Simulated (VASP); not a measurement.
# What PBE and r²SCAN cost for KCr3O8

The system is a crystal of composition KCr3O8. A run at the r²SCAN level (12 atoms, 5×5×3 k mesh) finished in 40 min in VASP, with 1 MPI rank on an AMD EPYC (Zen 4).

Cell: 12 atoms, space group C2/m, edges of 5.083, 5.083 and 7.650 Å, angles of 94.2°, 94.2° and 65.1°, 14.89 Å³ per atom. Single point with forces, stress and fields on a grid, run with VASP 6.6.1. Settings: plane waves to 660 eV with PAW (Cr_pv, K_sv, O); a 5×5×3 k mesh; no spin polarisation. r²SCAN took 40 min with 1 MPI rank on an AMD EPYC (Zen 4). Result: no gap, pressure −4.3 GPa, largest force 4.278 eV/Å.

The forces show that the atoms are well away from equilibrium. The time of r²SCAN includes a first step with PBE, which took 8.9 min.

Another cell: 12 atoms, space group P1, edges of 5.051, 5.171 and 7.881 Å, angles of 86.9°, 91.2° and 64.3°, 15.41 Å³ per atom. Single point with forces, stress, populations and fields on a grid, computed with VASP 6.6.1. Settings: plane waves to 600 eV with PAW (Cr_pv, K_sv, O); a 2×2×1 shifted k mesh; spin-polarised. PBE took 3.7 min with 1 MPI rank on an Intel Xeon Platinum 8375C (Ice Lake). Result: gap 0.42 eV, pressure −3.6 GPa, largest force 10.472 eV/Å, net moment 2.96 μB.

The forces show that the atoms are well away from equilibrium.

Each step of the r²SCAN run was launched with `mpirun -np 1 vasp_std > vasp.out`.

Each time is the wall time of a single run on a shared host, where other jobs can slow it. Gaps are read on the k mesh, which can miss the band edges. The 2×2×1 mesh is coarse, and a denser one would cost more. The results hold for the settings shown, and need not be converged.
